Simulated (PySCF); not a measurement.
C5H6F3P: results and run times by method

C5H6F3P (SMILES FC(F)(F)C1=CCPC1) has 15 atoms, and is taken here as neutral and with spin multiplicity 1. A TDDFT calculation at the PBE0/def2-SVPD level (241 basis functions) took 44 s in PySCF, on 1 thread of an Arm Neoverse V2. Every run below took under a minute.

Neighbour distances include: C–P 1.87 to 1.88 Å, C–F 1.34 to 1.35 Å, C–C 1.33 to 1.50 Å, P–H 1.40 Å. TDDFT calculations with polarisability, computed with PySCF 2.14.0 (with in-house routines). Settings: density fitting. Each one ran with 1 thread of an Arm Neoverse V2.

Method  Basis                      Lowest singlet excitation (eV)  HOMO–LUMO gap (eV)  Wall time  Notes
PBE     pcSseg-0 (97 functions)    4.62                            4.55                11 s       1 singlet
PBE0    def2-SVPD (241 functions)  5.49                            6.73                44 s       6 singlets and 2 triplets; also fields on a grid

No ratio is drawn from the two times, since the runs differ in settings.

Each time is the wall time of a single run on a shared host, where other jobs can slow it. Results belong to these settings; their convergence is not shown here.
